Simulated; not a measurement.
# How long does r²SCAN take for C4H2F2Ti?

C4H2F2Ti has 9 atoms, and is taken here as neutral and with spin multiplicity 3, which need not be its ground state. A run at the r²SCAN-D4/def2-SVP level (125 basis functions) took 6.0 s, on 2 threads of an Intel Xeon Platinum 8488C (Sapphire Rapids).

Neighbour distances: Ti–F 1.72 Å, Ti–C 2.08 to 2.33 Å, C–C 1.23 to 1.39 Å, C–H 1.05 to 1.08 Å. Single points, computed with an electronic-structure code. Settings: unrestricted. Each one ran with 2 threads of an Intel Xeon Platinum 8488C (Sapphire Rapids).

| Method | Basis | Energy (hartree) | Wall time | Notes |
| --- | --- | --- | --- | --- |
| r²SCAN-D4 | def2-SVP (125 functions) | −1202.20437 | 6.0 s | no search from other starts |
| HF | STO-3G (50 functions) | −1186.68349 | 5.1 s |  |

No ratio is drawn from the two times, since the runs differ in settings. ⟨S²⟩ of the unrestricted determinant reaches 2.72, against 2.00 for a pure spin state.

The r²SCAN-D4/def2-SVP run was launched with `dft run input.yaml --threads 2 --pin off --max-ram 5220MiB --events-out events.jsonl --progress --plain --runs-dir runs`.

Times are wall-clock times, each measured once on a host shared with other jobs, which makes it rough. The times of the program are those of a development build of December 2026. Unless noted, its times include a search for a lower state from other starts. Results belong to these settings; their convergence is not shown here.
